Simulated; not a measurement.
How long does CCSD(T) take for C8H8?

C8H8 (SMILES C=Cc1ccccc1) has 16 atoms, and is taken here as neutral and with spin multiplicity 1. A run at the CCSD(T)/def2-TZVPP level (360 basis functions) needed 12 s, on one NVIDIA H100 GPU and 2 threads of an AMD EPYC 7R13 (Zen 3). Every run below took under five minutes.

Neighbour distances: C–C 1.33 to 1.46 Å, C–H 1.08 to 1.09 Å. Single points, run with an electronic-structure code. Each one ran with one NVIDIA H100 GPU and 2 threads of an AMD EPYC 7R13 (Zen 3).

Method        Basis                       Energy (hartree)  Correlation energy (hartree)  HOMO–LUMO gap (eV)  Dipole (D)  Wall time  Notes
LDA           def2-TZVPP (360 functions)  −306.88256        –                             3.69                –           2.8 s
BLYP-D4       def2-TZVPP (360 functions)  −309.65494        –                             3.70                –           1.8 s
B97M-V        def2-TZVPP (360 functions)  −309.78027        –                             4.05                –           2.7 s
r²SCAN-D4     def2-TZVPP (360 functions)  −309.57692        –                             4.01                0.21        2.6 s      also forces
CAM-B3LYP-D4  def2-TZVPP (360 functions)  −309.59144        –                             7.71                –           4.3 s
HSE06-D4      def2-TZVPP (360 functions)  −309.37374        –                             4.74                –           4.1 s
PBE0-D4       def2-TZVPP (360 functions)  −309.39261        –                             5.49                –           1.9 s
B2PLYP        def2-TZVPP (360 functions)  −309.47937        –                             –                   –           2.8 s      8 frozen orbitals
MP2           def2-QZVPP (696 functions)  −309.05390        −1.34423                      –                   –           7.5 s      8 frozen orbitals
RPA@PBE       def2-TZVPP (360 functions)  −309.65239        −2.02362                      –                   –           4.2 s      8 frozen orbitals
CCSD(T)       def2-TZVPP (360 functions)  −309.06517        −1.36840                      –                   –           12 s       8 frozen orbitals

No ratio to LDA/def2-TZVPP is drawn for the higher levels, because of different settings or a GPU on a shared host.

Neighbour distances at the start: C–C 1.35 to 1.47 Å, C–H 1.10 Å. Geometry optimisations, computed with an electronic-structure code.

Method     Basis                      Energy (hartree)  Dipole (D)  Wall time  Hardware
PBE-D4     def2-SVP (152 functions)   −309.03134        0.17        11 s       4 threads, Arm Neoverse V2
r²SCAN-D4  def2-TZVP (296 functions)  −309.57362        0.22        73 s       4 threads, Intel Xeon at 2.5 GHz (Skylake/Cascade Lake)
B3LYP-D4   def2-TZVP (296 functions)  −309.79118        0.21        93 s       4 threads, Intel Xeon at 2.5 GHz (Skylake/Cascade Lake)

No ratio to PBE-D4/def2-SVP is drawn for r²SCAN-D4/def2-TZVP or B3LYP-D4/def2-TZVP, since the runs differ in hardware and settings.

The CCSD(T)/def2-TZVPP run was launched with:
    dft run in.yaml --threads 2 --pin off --events-out ev --progress --plain --max-ram 31744MiB --backend cuda --devices 0, --max-vram 18GiB

Each time is the wall time of a single run on a shared host, where other jobs can slow it. Other jobs may have used the GPU too. The program was a development build of December 2026, and later builds may differ in speed. Unless noted, its times include a search for a lower state from other starts. Results belong to these settings; their convergence is not shown here.
